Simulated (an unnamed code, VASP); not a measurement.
# SrSiN2: results and run times by method

The system is a crystal of composition SrSiN2. A run at the G₀W₀@PBE level (4 atoms, 6×6×4 k mesh) finished in 30 s in the unnamed code, on 2 threads of an Intel Xeon 6975P-C (Granite Rapids).

Cell: 4 atoms, space group P3m1, edges of 3.236, 3.236 and 6.296 Å, angles of 90°, 90° and 120°, 14.28 Å³ per atom. Single points, computed with the unnamed code. Settings: no spin polarisation.

| Method | Basis | k mesh | Gap (eV) | Pressure (GPa) | Largest force (eV/Å) | Wall time | Hardware | Notes |
| --- | --- | --- | --- | --- | --- | --- | --- | --- |
| PBE | PAW, 420 eV | 12×12×4 | 0.22 | 2.9 | 0.451 | 6.3 s | 2 threads, Arm Neoverse V2 | also forces, stress and bands on a path |
| r²SCAN | PAW, 500 eV | 12×12×4 | 0.55 | 0.0 | 0.003 | 11 s | 2 threads, Arm Neoverse V2 | also forces, stress and bands on a path |
| HF | PAW, 420 eV | 6×6×4 | 8.10 | 0.6 | 1.299 | 67 s | 2 threads, Arm Neoverse V2 | also forces, stress and bands on a path |
| HSE06 | PAW, 420 eV | 6×6×4 | 1.24 | −1.1 | 0.226 | 51 s | 2 threads, Arm Neoverse V2 | also forces, stress and bands on a path |
| PBE0 | PAW, 420 eV | 6×6×4 | 1.94 | −1.1 | 0.220 | 54 s | 2 threads, Arm Neoverse V2 | also forces, stress and bands on a path |
| G₀W₀@HSE06 | PAW, 420 eV | 6×6×2 | 1.54 | – | – | 78 s | 2 threads, Intel Xeon 6975P-C (Granite Rapids) | 214 empty bands; screening to 140 eV; contour deformation |
| G₀W₀@PBE | PAW, 420 eV | 6×6×4 | 0.88 | – | – | 30 s | 2 threads, Intel Xeon 6975P-C (Granite Rapids) | 92 empty bands; screening to 80 eV; contour deformation |
| G₀W₀@r²SCAN | PAW, 500 eV | 6×6×2 | 1.20 | – | – | 50 s | 2 threads, Intel Xeon 6975P-C (Granite Rapids) | 214 empty bands; screening to 140 eV; contour deformation |

At the same numerical settings on the same kind of machine, PBE0 took about 0.81 times as long as HF. A ratio under one can come from fewer iterations or a quieter host. No ratio to HF is drawn for G₀W₀@HSE06, G₀W₀@PBE or G₀W₀@r²SCAN, since the runs differ in hardware and settings. The 1.54 eV of G₀W₀@HSE06 is a quasiparticle gap; its starting point has 1.24 eV.

The starting cell is the same as above. Relaxation of cell and atoms, computed with the unnamed code. Settings: plane waves to 420 eV with PAW; a 6×6×4 k mesh; no spin polarisation. HSE06 took 2.2 min on 2 threads of an Arm Neoverse V2. Result: relaxed volume 14.20 Å³/atom, gap 1.31 eV.

The cell is the same as at the start above. Single points with forces and stress, computed with VASP 6.6.1.

| Method | Basis | k mesh | Gap (eV) | Pressure (GPa) | Largest force (eV/Å) | Hardware | Notes |
| --- | --- | --- | --- | --- | --- | --- | --- |
| PBE+SOC | PAW (N, Si, Sr_sv), 600 eV | 12×12×4 | – | 3.5 | 0.386 | 1 MPI rank, Intel Xeon Platinum 8559C (Emerald Rapids) | noncollinear spin; also populations |
| r²SCAN0 | PAW (N, Si, Sr_sv), 580 eV | 6×6×4 | 2.16 | −1.9 | 0.398 | 4 MPI ranks, Intel Xeon 6975P-C (Granite Rapids) | no spin polarisation |

Starting cell: 4 atoms, space group P3m1, edges of 3.278, 3.278 and 6.313 Å, angles of 90°, 90° and 120°, 14.68 Å³ per atom. Relaxations of cell and atoms, computed with the unnamed code. Settings: a 12×12×4 k mesh; no spin polarisation. Each run used 2 threads of an Arm Neoverse V2.

| Method | Basis | Relaxed volume (Å³/atom) | Gap (eV) | Wall time |
| --- | --- | --- | --- | --- |
| PBEsol | PAW, 420 eV | 14.15 | 0.19 | 28 s |
| r²SCAN | PAW, 500 eV | 14.28 | 0.55 | 42 s |

No cost ratio is given, since the runs differ in settings.

The G₀W₀@PBE run was launched with `dft run input.yaml --threads 2 --pin off --max-ram 3686MiB --backend cpu --events-out ev --progress --plain --runs-dir out`.

Times are wall-clock times, each measured once on a shared host, where other jobs can slow it. The times of the unnamed code are those of a development build of December 2026. Gaps are read on the k mesh, which can miss the band edges. The results hold for the settings shown, and need not be converged.
